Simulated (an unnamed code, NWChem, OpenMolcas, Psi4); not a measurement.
# The cost of calculations on MgNH3S

MgNH3S (SMILES [NH2][Mg][SH]) has 6 atoms, and is taken here as neutral and with spin multiplicity 1. A run at the CCSD(T)/def2-QZVPP level (280 basis functions) needed 3.0 s in the unnamed code, on one NVIDIA H100 GPU and 2 threads of an AMD EPYC 7R13 (Zen 3).

Neighbour distances: Mg–S 2.29 Å, Mg–N 1.88 Å, S–H 1.34 Å, N–H 1.01 Å. Single points, run with the unnamed code.

| Method | Basis | Energy (hartree) | Correlation energy (hartree) | HOMO–LUMO gap (eV) | Dipole (D) | Wall time | Hardware | Notes |
| --- | --- | --- | --- | --- | --- | --- | --- | --- |
| LDA | def2-TZVPP (147 functions) | −652.13985 | – | 3.36 | – | 0.60 s | 2 threads, AMD EPYC 7R13 (Zen 3) |  |
| BLYP-D4 | def2-TZVPP (147 functions) | −654.92043 | – | 3.27 | – | 1.0 s | 2 threads, AMD EPYC 7R13 (Zen 3) |  |
| B97M-V | def2-TZVPP (147 functions) | −654.77249 | – | 3.67 | – | 3.5 s | 2 threads, AMD EPYC 7R13 (Zen 3) |  |
| r²SCAN-D4 | def2-TZVPP (147 functions) | −654.84498 | – | 4.07 | 1.89 | 2.2 s | 2 threads, AMD EPYC 7R13 (Zen 3) | also forces |
| HSE06-D4 | def2-TZVPP (147 functions) | −654.60401 | – | 4.64 | – | 1.4 s | 2 threads, AMD EPYC 7R13 (Zen 3) |  |
| PBE0-D4 | def2-TZVPP (147 functions) | −654.62005 | – | 5.41 | – | 1.1 s | 2 threads, AMD EPYC 7R13 (Zen 3) |  |
| r²SCAN0-D4 | def2-TZVPP (147 functions) | −654.82719 | – | 5.86 | – | 2.3 s | 2 threads, AMD EPYC 7R13 (Zen 3) |  |
| PBE-QIDH | def2-TZVPP (147 functions) | −654.49196 | – | – | – | 2.5 s | 2 threads, AMD EPYC 7R13 (Zen 3) | 7 frozen orbitals |
| RPA@PBE | def2-TZVPP (147 functions) | −654.37226 | −0.96105 | – | – | 2.3 s | 2 threads, AMD EPYC 7R13 (Zen 3) | 7 frozen orbitals |
| CCSD(T) | def2-TZVPP (147 functions) | −654.09072 | −0.65123 | – | – | 1.5 s | 1 × NVIDIA H100 + 2 threads, AMD EPYC 7R13 (Zen 3) | 7 frozen orbitals |
| CCSD(T) | def2-QZVPP (280 functions) | −654.18845 | −0.72547 | – | – | 3.0 s | 1 × NVIDIA H100 + 2 threads, AMD EPYC 7R13 (Zen 3) | 7 frozen orbitals |

At the same numerical settings on the same kind of machine, B97M-V/def2-TZVPP took about 3.5 times as long as BLYP-D4/def2-TZVPP, and PBE0-D4/def2-TZVPP about 1.1 times. No ratio to BLYP-D4/def2-TZVPP is drawn for some of the others, because of different hardware or settings or possibly different loads on the hosts.

The geometry is the same as above. Single points, run with Psi4 1.11.

| Method | Basis | Energy (hartree) | Correlation energy (hartree) | HOMO–LUMO gap (eV) | Dipole (D) | Hardware | Notes |
| --- | --- | --- | --- | --- | --- | --- | --- |
| PBE | 6-311G** (88 functions) | −654.54935 | – | 3.26 | 2.34 | 1 thread, Intel Xeon 6975P-C (Granite Rapids) |  |
| r²SCAN | 6-31G (41 functions) | −654.72130 | – | 3.70 | 3.07 | 1 thread, Intel Xeon at 2.6 GHz (Ice Lake) | also forces |
| HF | def2-TZVP (118 functions) | −653.43686 | – | 10.77 | 2.04 | 1 thread, Intel Xeon 6975P-C (Granite Rapids) | also forces |
| PBE0 | pcseg-2 (125 functions) | −654.62669 | – | 5.40 | 2.04 | 1 thread, Intel Xeon 6975P-C (Granite Rapids) |  |
| PBE0-2 | may-cc-pVTZ (152 functions) | −656.46362 | – | – | – | 1 thread, Intel Xeon 6975P-C (Granite Rapids) | 11 frozen orbitals; ZORA; density fitting with def2-universal-jkfit; density fitting for correlation |
| MP2 | def2-TZVP (118 functions) | −654.02289 | −0.58603 | – | – | 1 thread, Intel Xeon 6975P-C (Granite Rapids) | 7 frozen orbitals |
| CCSD | def2-TZVP (118 functions) | −654.05668 | −0.61982 | – | – | 1 thread, Intel Xeon 6975P-C (Granite Rapids) | 7 frozen orbitals |

MP2/def2-TZVP gives 95 % of the correlation energy of CCSD/def2-TZVP.

The geometry is the same as above. Single points with forces, run with OpenMolcas 26.06. Each one ran with 1 thread of an Arm Neoverse V1.

| Method | Basis | Energy (hartree) | HOMO–LUMO gap (eV) | Dipole (D) |
| --- | --- | --- | --- | --- |
| PBE | 6-311G** (88 functions) | −654.54935 | 3.26 | 2.34 |
| r²SCAN | 6-31G (41 functions) | −654.72124 | 3.70 | 3.07 |
| HF | def2-SVP (65 functions) | −653.16068 | 10.72 | 2.09 |
| PBE0 | def2-SVP (65 functions) | −654.33847 | 5.36 | 2.01 |

The geometry is the same as above. Single points, run with NWChem 7.3.0.

| Method | Basis | Energy (hartree) | Correlation energy (hartree) | Dipole (D) | Hardware | Notes |
| --- | --- | --- | --- | --- | --- | --- |
| revPBE-D3(BJ) | def2-SVP (65 functions) | −654.52117 | – | 1.95 | 1 thread, Intel Xeon Platinum 8559C (Emerald Rapids) |  |
| r²SCAN | 6-311++G(3df,3pd) (187 functions) | −654.84523 | – | 1.79 | 1 thread, Intel Xeon Platinum 8488C (Sapphire Rapids) |  |
| HF | 3-21G (41 functions) | −649.98430 | – | 3.46 | 1 thread, Intel Xeon Platinum 8559C (Emerald Rapids) |  |
| PBE0 | aug-cc-pVDZ (104 functions) | −654.59371 | – | 1.78 | 1 thread, AMD EPYC 7R43 (Zen 3) |  |
| MP2 | 3-21G (41 functions) | −650.16756 | −0.18325 | – | 1 thread, Intel Xeon Platinum 8559C (Emerald Rapids) | 7 frozen orbitals |

No ratio to revPBE-D3(BJ)/def2-SVP is drawn for r²SCAN/6-311++G(3df,3pd), PBE0/aug-cc-pVDZ or MP2/3-21G, since the runs differ in hardware or settings.

The CCSD(T)/def2-QZVPP run was launched with `dft run in.yaml --threads 2 --pin off --events-out ev --progress --plain --max-ram 22528MiB --backend cuda --devices 0, --max-vram 18GiB`.

Each time is the wall time of a single run on a shared host, where other jobs can slow it. Other jobs may have used the GPU too. The times of the unnamed code are those of a development build of December 2026. Unless noted, its times include a search for a lower state from other starts. Results belong to these settings; their convergence is not shown here.
